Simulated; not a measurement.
The cost of calculations on CH3FOS2

CH3FOS2 (SMILES OCS(F)=S) has 8 atoms, and is taken here as neutral and with spin multiplicity 1. A run at the r²SCAN-D4/def2-SVP level (93 basis functions) finished in 2.7 s, on 1 thread of an Arm Neoverse V2. Every run below took under ten seconds.

Neighbour distances include: S–S 1.90 Å, S–F 1.72 Å, C–S 1.90 Å, C–O 1.36 Å. Single points, run with an electronic-structure code. Each run used 1 thread of an Arm Neoverse V2.

Method     Basis                    Energy (hartree)  Wall time  Notes
r²SCAN-D4  def2-SVP (93 functions)  −1010.74297       2.7 s      no search from other starts
HF         STO-3G (36 functions)    −997.22646        0.22 s

No ratio is drawn from the two times, since the runs differ in settings.

The r²SCAN-D4/def2-SVP run was launched with:
    dft run input.yaml --threads 1 --pin off --max-ram 2610MiB --events-out events.jsonl --progress --plain --runs-dir runs

Each time is the wall time of a single run on a host shared with other jobs, which makes it rough. The program was a development build of December 2026, and later builds may differ in speed. Unless noted, its times include a search for a lower state from other starts. The results hold for the settings shown, and need not be converged.
